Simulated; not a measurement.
# The cost of calculations on SnSi2HCl

SnSi2HCl (SMILES Cl[Si]#[Si][SnH]) has 5 atoms, and is taken here as neutral and with spin multiplicity 1. A run at the r²SCAN-D4/def2-SVP level (85 basis functions) took 1.7 s, on 1 thread of an AMD EPYC 9R45 (Zen 5). Every run below took under ten seconds.

Neighbour distances: Sn–Si 2.50 Å, Si–Cl 2.16 Å, Si–Si 2.25 Å, Sn–H 1.84 Å. Single points, run with an electronic-structure code. Each one ran with 1 thread of an AMD EPYC 9R45 (Zen 5).
- r²SCAN-D4 (def2-SVP, 85 functions; no search from other starts; core potential): 1.7 s; energy −1253.71256 hartree, HOMO–LUMO gap 1.71 eV
- HF (STO-3G, 55 functions): 0.88 s; energy −6989.56915 hartree

No cost ratio is given, since the runs differ in settings.

The r²SCAN-D4/def2-SVP run was launched with `dft run input.yaml --threads 1 --pin off --max-ram 2610MiB --events-out events.jsonl --progress --plain --runs-dir runs`.

Times are wall-clock times, each measured once on a shared host, where other jobs can slow it. The times of the program are those of a development build of December 2026. Unless noted, its times include a search for a lower state from other starts. The results hold for the settings shown, and need not be converged.
